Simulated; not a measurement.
# C5H9N2O: results and run times by method

C5H9N2O (SMILES COc1c[n+](C)c[nH]1) has 17 atoms, and is taken here with a charge of +1 and with spin multiplicity 1. A run at the r²SCAN-D4/def2-SVP level (157 basis functions) took 1.9 s, on 4 threads of an Arm Neoverse V2. Every run below took under ten seconds.

Neighbour distances include: C–O 1.32 to 1.43 Å, C–N 1.32 to 1.44 Å, C–C 1.38 Å, N–H 1.01 Å. Single points, run with an electronic-structure code. Hardware for each run: 4 threads of an Arm Neoverse V2.
- r²SCAN-D4 (def2-SVP, 157 functions; no search from other starts): 1.9 s; energy −379.94720 hartree
- HF (STO-3G, 49 functions): 0.18 s; energy −373.44343 hartree

No ratio is drawn from the two times, since the runs differ in settings.

The r²SCAN-D4/def2-SVP run was launched with `dft run input.yaml --threads 4 --pin off --max-ram 7830MiB --events-out events.jsonl --progress --plain --runs-dir runs`.

Each time is the wall time of a single run on a host shared with other jobs, which makes it rough. The times of the program are those of a development build of December 2026. Unless noted, its times include a search for a lower state from other starts. Results belong to these settings; their convergence is not shown here.
